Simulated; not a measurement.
The cost of calculations on CH2F2GaO

CH2F2GaO (SMILES O[CH+][Ga]([F])[F]) has 7 atoms, and is taken here with a charge of +1 and with spin multiplicity 1. A run at the r²SCAN-D4/def2-SVP level (98 basis functions) finished in 1.6 s, on 1 thread of an Intel Xeon 6975P-C (Granite Rapids). Every run below took under ten seconds.

Neighbour distances include: Ga–F 1.72 to 1.77 Å, Ga–C 2.18 Å, C–O 1.22 Å, O–H 1.01 Å. Single points, run with an electronic-structure code. Hardware for each run: 1 thread of an Intel Xeon 6975P-C (Granite Rapids).

Method     Basis                    Energy (hartree)  HOMO–LUMO gap (eV)  Wall time  Notes
r²SCAN-D4  def2-SVP (98 functions)  −2238.15810       3.81                1.6 s      no search from other starts
HF         STO-3G (40 functions)    −2209.12144       –                   0.28 s

No ratio is drawn from the two times, since the runs differ in settings.

The r²SCAN-D4/def2-SVP run was launched with:
    dft run input.yaml --threads 1 --pin off --max-ram 2610MiB --events-out events.jsonl --progress --plain --runs-dir runs

Times are wall-clock times, each measured once on a shared host, where other jobs can slow it. The times of the program are those of a development build of December 2026. Unless noted, its times include a search for a lower state from other starts. The results hold for the settings shown, and need not be converged.
